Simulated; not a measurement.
# How long does CCSD(T) take for CHAlNSe?

CHAlNSe (SMILES C#[N+][Al+][Se-]) has 5 atoms, and is taken here with a charge of +1 and with spin multiplicity 1. A run at the CCSD(T)/def2-TZVP level (153 basis functions) took 13 s, on 1 thread of an Intel Xeon 6975P-C (Granite Rapids). Every run below took under a minute.

Neighbour distances: Al–Se 2.10 Å, Al–N 1.91 Å, C–N 1.15 Å, C–H 1.09 Å. Single points, run with an electronic-structure code. Each one ran with 1 thread of an Intel Xeon 6975P-C (Granite Rapids).

| Method | Basis | Energy (hartree) | Correlation energy (hartree) | HOMO–LUMO gap (eV) | Wall time | Notes |
| --- | --- | --- | --- | --- | --- | --- |
| PBE0 | def2-TZVPD (183 functions) | −2736.70115 | – | 3.33 | 5.4 s | also forces |
| CCSD(T) | def2-TZVP (153 functions) | −2735.15668 | −0.69220 | – | 13 s | 16 frozen orbitals |

No cost ratio is given, since the runs differ in settings.

Another geometry was used too. Neighbour distances: Al–Se 2.19 Å, Al–N 1.93 Å, C–N 1.17 Å, C–H 1.07 Å. Single point, run with an electronic-structure code. Settings: def2-SVP (83 functions); no search from other starts. r²SCAN-D4 took 1.1 s on 1 thread of an Intel Xeon 6975P-C (Granite Rapids). Result: energy −2736.64065 hartree, HOMO–LUMO gap 1.78 eV.

The CCSD(T)/def2-TZVP run was launched with `dft run input.yaml --threads 1 --pin off --max-ram 2610MiB --events-out events.jsonl --progress --plain --runs-dir runs`.

Times are wall-clock times, each measured once on a shared host, where other jobs can slow it. The times of the program are those of a development build of December 2026. Unless noted, its times include a search for a lower state from other starts. Results belong to these settings; their convergence is not shown here.
